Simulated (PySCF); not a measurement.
# Si2H7OF3: results and run times by method

Si2H7OF3 has 13 atoms, and is taken here as neutral and with spin multiplicity 1. A run at the CCSD(T)/def2-SVP level (127 basis functions) needed 2.1 min in PySCF, on 2 threads of an Intel Xeon 6975P-C (Granite Rapids). Every run below took under five minutes.

Neighbour distances: Si–F 1.59 to 1.94 Å, Si–O 1.70 to 1.75 Å, Si–H 1.47 to 1.51 Å, O–H 1.14 Å. No bond of normal length joins Si2H6OF2, H and F, which come within 1.13 Å. The geometry comes from a search for a transition state. Single points, computed with PySCF 2.14.0. Settings: density fitting. Hardware for each run: 2 threads of an Intel Xeon 6975P-C (Granite Rapids).

| Method | Basis | Energy (hartree) | Correlation energy (hartree) | HOMO–LUMO gap (eV) | Dipole (D) | Wall time | Notes |
| --- | --- | --- | --- | --- | --- | --- | --- |
| PBE-D4 | def2-TZVPP (306 functions) | −957.61437 | – | 5.79 | 2.99 | 24 s |  |
| SVWN5 | def2-TZVPP (306 functions) | −953.50959 | – | 5.57 | 3.09 | 17 s |  |
| r²SCAN-D4 | def2-TZVPP (306 functions) | −958.07500 | – | 6.54 | 3.07 | 43 s |  |
| B3LYP-D4 | def2-TZVPP (306 functions) | −958.34878 | – | 7.68 | 3.21 | 22 s |  |
| PBE0-D4 | def2-TZVPP (306 functions) | −957.67232 | – | 8.07 | 3.20 | 22 s |  |
| ωB97M-V | def2-TZVPP (306 functions) | −958.13067 | – | 12.05 | 3.17 | 92 s |  |
| B2PLYP | def2-TZVPP (306 functions) | −957.83490 | – | – | – | 20 s | 14 frozen orbitals |
| MP2 | def2-TZVPP (306 functions) | −956.74563 | −1.30816 | – | – | 5.1 s | 14 frozen orbitals |
| CCSD(T) | def2-SVP (127 functions) | −955.79909 | −1.06040 | – | – | 2.1 min | 14 frozen orbitals |

At the same numerical settings on the same kind of machine, ωB97M-V/def2-TZVPP took about 3.8 times as long as PBE-D4/def2-TZVPP, B2PLYP/def2-TZVPP about 0.83 times and MP2/def2-TZVPP about 0.21 times. A ratio under one can come from fewer iterations or a quieter host. No ratio to PBE-D4/def2-TZVPP is drawn for CCSD(T)/def2-SVP, since the runs differ in settings.

The CCSD(T)/def2-SVP run was launched with `python input.py`.

Each time is the wall time of a single run on a host shared with other jobs, which makes it rough. Results belong to these settings; their convergence is not shown here.
